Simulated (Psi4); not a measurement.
# B2H4F: results and run times by method

B2H4F (SMILES B[BH2-]F) has 7 atoms, and is taken here with a charge of −1 and with spin multiplicity 3, which need not be its ground state. A run at the CCSD/aug-cc-pVDZ level (105 basis functions) needed 2.6 min in Psi4, on 1 thread of an Intel Xeon Platinum 8259CL (Cascade Lake). Every run below took under five minutes.

Neighbour distances: B–F 1.48 Å, B–B 1.68 Å, B–H 1.19 to 1.24 Å. Single points, computed with Psi4 1.11. Settings: unrestricted.

| Method | Basis | Energy (hartree) | Correlation energy (hartree) | Wall time | Hardware | Notes |
| --- | --- | --- | --- | --- | --- | --- |
| M06-L | aug-cc-pVDZ (105 functions) | −151.87084 | – | 67 s | 1 thread, Intel Xeon 6975P-C (Granite Rapids) | also forces |
| HF | 3-21G (35 functions) | −150.20433 | – | 3.9 s | 1 thread, Intel Xeon Platinum 8259CL (Cascade Lake) | also forces |
| B3LYP | aug-cc-pVDZ (105 functions) | −151.90257 | – | 36 s | 1 thread, Intel Xeon 6975P-C (Granite Rapids) |  |
| HSE06 | aug-cc-pVDZ (105 functions) | −151.73058 | – | 2.8 min | 1 thread, Intel Xeon Platinum 8259CL (Cascade Lake) | also forces |
| PBE0 | aug-cc-pVDZ (105 functions) | −151.71584 | – | 39 s | 1 thread, Intel Xeon 6975P-C (Granite Rapids) | also forces |
| DSD-PBEP86 | aug-cc-pVDZ (105 functions) | −151.59129 | – | 44 s | 1 thread, Intel Xeon Platinum 8488C (Sapphire Rapids) | 3 frozen orbitals; density fitting for correlation |
| MP3 | aug-cc-pVDZ (105 functions) | −151.48371 | −0.43224 | 35 s | 1 thread, Intel Xeon Platinum 8488C (Sapphire Rapids) | 3 frozen orbitals |
| CCSD | aug-cc-pVDZ (105 functions) | −151.49505 | −0.44358 | 2.6 min | 1 thread, Intel Xeon Platinum 8259CL (Cascade Lake) | 3 frozen orbitals |

No ratio to M06-L/aug-cc-pVDZ is drawn for the higher levels, since the runs differ in hardware or settings. The highest filled level lies above zero in at least one run, where the extra charge is then held only by the finite basis.

The CCSD/aug-cc-pVDZ run was launched with `psi4 -n 1 input.dat output.dat`.

Times are wall-clock times, each measured once on a shared host, where other jobs can slow it. Results belong to these settings; their convergence is not shown here.
